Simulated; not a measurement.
# CH3FMg2O: results and run times by method

CH3FMg2O (SMILES C[O][Mg][Mg][F]) has 8 atoms, and is taken here as neutral and with spin multiplicity 1. A run at the CCSD(T)/def2-SVP level (93 basis functions) took 25 s, on 1 thread of an Arm Neoverse V1. Every run below took under a minute.

Neighbour distances include: Mg–Mg 2.78 Å, Mg–F 1.78 Å, Mg–O 1.80 Å, C–O 1.38 Å. Single points, run with an electronic-structure code. Each run used 1 thread of an Arm Neoverse V1.

| Method | Basis | Energy (hartree) | Correlation energy (hartree) | HOMO–LUMO gap (eV) | Dipole (D) | Wall time | Notes |
| --- | --- | --- | --- | --- | --- | --- | --- |
| PBE0 | def2-TZVPD (214 functions) | −614.89454 | – | 5.25 | 1.65 | 13 s | also forces |
| MP2 | def2-TZVPP (199 functions) | −614.38971 | −1.05840 | – | – | 6.9 s | 5 frozen orbitals |
| CCSD(T) | def2-SVP (93 functions) | −613.56241 | −0.62849 | – | – | 25 s | 5 frozen orbitals |

No ratio to PBE0/def2-TZVPD is drawn for MP2/def2-TZVPP or CCSD(T)/def2-SVP, since the runs differ in settings.

Another geometry was used too. Neighbour distances include: Mg–Mg 2.47 Å, Mg–F 1.72 Å, Mg–O 1.69 Å, C–O 1.39 Å. Single point, run with an electronic-structure code. Settings: def2-SVP (93 functions); no search from other starts. r²SCAN-D4 took 3.3 s on 1 thread of an Arm Neoverse V1. Result: energy −614.74415 hartree.

The CCSD(T)/def2-SVP run was launched with `dft run input.yaml --threads 1 --pin off --max-ram 2610MiB --events-out events.jsonl --progress --plain --runs-dir runs`.

Each time is the wall time of a single run on a host shared with other jobs, which makes it rough. The program was a development build of December 2026, and later builds may differ in speed. Unless noted, its times include a search for a lower state from other starts. The results hold for the settings shown, and need not be converged.
